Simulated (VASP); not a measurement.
# What PBE and r²SCAN cost for Cu16PO7

The system is a supercell of composition Cu16PO7. A run at the r²SCAN level (24 atoms, 3×3×3 k mesh) finished in 6.2 min in VASP, on one NVIDIA H100 GPU and 4 MPI ranks on an AMD EPYC 7R13 (Zen 3). Every run below took under ten minutes.

Cell: 24 atoms, edges of 7.379 Å, angles of 109.5°, 12.88 Å³ per atom. Single points with forces, stress and populations, run with VASP 6.6.1. Settings: a 3×3×3 k mesh; spin-polarised.

| Method | Basis | Gap (eV) | Pressure (GPa) | Largest force (eV/Å) | Wall time | Hardware | Notes |
| --- | --- | --- | --- | --- | --- | --- | --- |
| PBE | PAW (Cu, O, P), 520 eV | none | 11.1 | 0.111 | 6.5 min | 1 MPI rank, Intel Xeon |  |
| r²SCAN | PAW (Cu, O, P), 580 eV | none | 7.2 | 0.031 | 6.2 min | 1 × NVIDIA H100 + 4 MPI ranks, AMD EPYC 7R13 (Zen 3) | also field gradients |

No ratio is drawn from the two times, since the runs differ in hardware and settings. The time of r²SCAN includes a first step with PBE, which took 2.7 min. A busy host probably lengthened the run of r²SCAN.

Each step of the r²SCAN run was launched with `mpirun -np 4 vasp_std > vasp.out`.

Each time is the wall time of a single run on a shared host, where other jobs can slow it. Other jobs may have used the GPU too. The results hold for the settings shown, and need not be converged.
